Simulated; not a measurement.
# How long does r²SCAN take for MgO3?

The system is a crystal of composition MgO3. A run at the r²SCAN level (8 atoms, 8×8×6 k mesh) finished in 56 s, on 1 thread of an Arm Neoverse N1. Every run below took under a minute.

Cell: 8 atoms, space group P4/nmm, edges of 3.796, 3.796 and 7.034 Å, angles of 90°, 12.67 Å³ per atom. Single points with forces and stress, run with an electronic-structure code. Settings: no spin polarisation. Hardware for each run: 1 thread of an Arm Neoverse N1.

| Method | Basis | k mesh | Gap (eV) | Pressure (GPa) | Largest force (eV/Å) | Wall time |
| --- | --- | --- | --- | --- | --- | --- |
| PBE | PAW, 420 eV | 6×6×4 | none | 0.1 | 0.007 | 10 s |
| r²SCAN | PAW, 500 eV | 8×8×6 | none | −3.9 | 0.649 | 56 s |

No cost ratio is given, since the runs differ in settings.

The r²SCAN run was launched with `dft run input.yaml --threads 1 --pin off --max-ram 2560MiB --backend cpu --events-out ev --progress --plain --runs-dir out`.

Times are wall-clock times, each measured once on a shared host, where other jobs can slow it. The times of the program are those of a development build of December 2026. Results belong to these settings; their convergence is not shown here.
